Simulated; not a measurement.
# The cost of calculations on CH5Al2NO2

CH5Al2NO2 has 11 atoms, and is taken here as neutral and with spin multiplicity 1. A run at the CCSD(T)/def2-TZVPP level (278 basis functions) needed 4.3 min, on 4 threads of an Arm Neoverse V1.

Neighbour distances include: Al–Al 2.59 Å, Al–O 1.91 Å, Al–C 2.24 Å, C–O 1.28 Å. Single points, computed with an electronic-structure code. Hardware for each run: 4 threads of an Arm Neoverse V1.

| Method | Basis | Energy (hartree) | Correlation energy (hartree) | HOMO–LUMO gap (eV) | Dipole (D) | Wall time | Notes |
| --- | --- | --- | --- | --- | --- | --- | --- |
| LDA | def2-TZVPP (278 functions) | −727.39304 | – | 2.74 | – | 1.7 s |  |
| BLYP-D4 | def2-TZVPP (278 functions) | −731.34599 | – | 2.90 | – | 3.0 s |  |
| B97M-V | def2-TZVPP (278 functions) | −731.21543 | – | 3.13 | – | 11 s |  |
| r²SCAN-D4 | def2-TZVPP (278 functions) | −731.20131 | – | 3.33 | 4.68 | 6.5 s | also forces |
| HF | cc-pVTZ-DK (258 functions) | −730.01896 | – | – | 4.85 | 21 s | also forces |
| CAM-B3LYP-D4 | def2-TZVPP (278 functions) | −731.30580 | – | 6.86 | – | 4.7 s |  |
| HSE06-D4 | def2-TZVPP (278 functions) | −730.86326 | – | 3.90 | – | 4.5 s |  |
| PBE0-D4 | def2-TZVPP (278 functions) | −730.88749 | – | 4.66 | – | 4.2 s |  |
| PBE-QIDH | def2-TZVPP (278 functions) | −730.66711 | – | – | – | 8.0 s | 14 frozen orbitals |
| MP2 | def2-QZVPP (518 functions) | −730.08164 | −1.04674 | – | – | 31 s | 14 frozen orbitals |
| RPA@PBE | def2-TZVPP (278 functions) | −730.50940 | −1.57961 | – | – | 8.5 s | 14 frozen orbitals |
| CCSD(T) | def2-TZVPP (278 functions) | −730.05733 | −1.04785 | – | – | 4.3 min | 14 frozen orbitals |

At the same numerical settings on the same kind of machine, PBE-QIDH/def2-TZVPP took about 4.7 times as long as LDA/def2-TZVPP, RPA@PBE/def2-TZVPP about 5.0 times and CCSD(T)/def2-TZVPP about 150 times. No ratio to LDA/def2-TZVPP is drawn for r²SCAN-D4/def2-TZVPP or MP2/def2-QZVPP, since the runs differ in settings.

The CCSD(T)/def2-TZVPP run was launched with `dft run in.yaml --threads 4 --pin off --events-out ev --progress --plain --max-ram 10444MiB`.

Times are wall-clock times, each measured once on a shared host, where other jobs can slow it. The program was a development build of December 2026, and later builds may differ in speed. Unless noted, its times include a search for a lower state from other starts. Results belong to these settings; their convergence is not shown here.
